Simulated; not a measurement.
# CH3BrSi2: results and run times by method

CH3BrSi2 has 7 atoms, and is taken here as neutral and with spin multiplicity 1. A run at the CCSD(T)/def2-SVP level (97 basis functions) took 20 s, on 1 thread of an AMD EPYC (Zen 3). Every run below took under a minute.

Neighbour distances: Si–Br 2.33 to 2.81 Å, Si–C 1.75 to 1.80 Å, Si–H 1.49 Å, C–H 1.10 Å. Single points, run with an electronic-structure code. Each one ran with 1 thread of an AMD EPYC (Zen 3).
- PBE0 (def2-TZVPD, 207 functions; also forces): 36 s; energy −3192.47661 hartree, HOMO–LUMO gap 4.94 eV, dipole 0.94 D
- MP2 (def2-TZVPP, 205 functions; 20 frozen orbitals): 21 s; energy −3190.56915 hartree, correlation energy −0.65774 hartree
- CCSD(T) (def2-SVP, 97 functions; 20 frozen orbitals): 20 s; energy −3189.94087 hartree, correlation energy −0.59480 hartree

No ratio to PBE0/def2-TZVPD is drawn for MP2/def2-TZVPP or CCSD(T)/def2-SVP, since the runs differ in settings.

The CCSD(T)/def2-SVP run was launched with `dft run input.yaml --threads 1 --pin off --max-ram 2610MiB --events-out events.jsonl --progress --plain --runs-dir runs`.

Each time is the wall time of a single run on a host shared with other jobs, which makes it rough. The times of the program are those of a development build of December 2026. Unless noted, its times include a search for a lower state from other starts. The results hold for the settings shown, and need not be converged.
